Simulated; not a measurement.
# The cost of calculations on LiIn31O48

The system is a supercell of composition LiIn31O48 with a charge of −1 per cell. A run at the r²SCAN level (80 atoms, 1×1×1 k mesh) needed 5.1 s, on one NVIDIA H100 GPU and 4 threads of an AMD EPYC 7R13 (Zen 3). Every run below took under ten seconds.

Cell: 80 atoms, edges of 10.289 Å, angles of 90°, 13.61 Å³ per atom. Single points with forces, run with an electronic-structure code. Settings: a 1×1×1 k mesh; spin-polarised; total moment held. Each one ran with one NVIDIA H100 GPU and 4 threads of an AMD EPYC 7R13 (Zen 3).
- PBE (plane waves to 420 eV with PAW (an earlier set); started from an earlier run): 2.0 s; no gap, largest force 0.009 eV/Å, net moment 1.00 μB
- r²SCAN (plane waves to 500 eV with PAW (an earlier set)): 5.1 s; gap 0.01 eV, largest force 0.288 eV/Å, net moment 1.00 μB

No ratio is drawn from the two times, since the runs differ in settings.

Each time is the wall time of a single run on a shared host, where other jobs can slow it. Other jobs may have used the GPU too. The program was a development build of December 2026, and later builds may differ in speed. With spin, its times can include a search for a lower state. Gaps lie between the cell's highest filled and lowest empty level on the k mesh. The 1×1×1 mesh is coarse, and a denser one would cost more. Results belong to these settings; their convergence is not shown here.
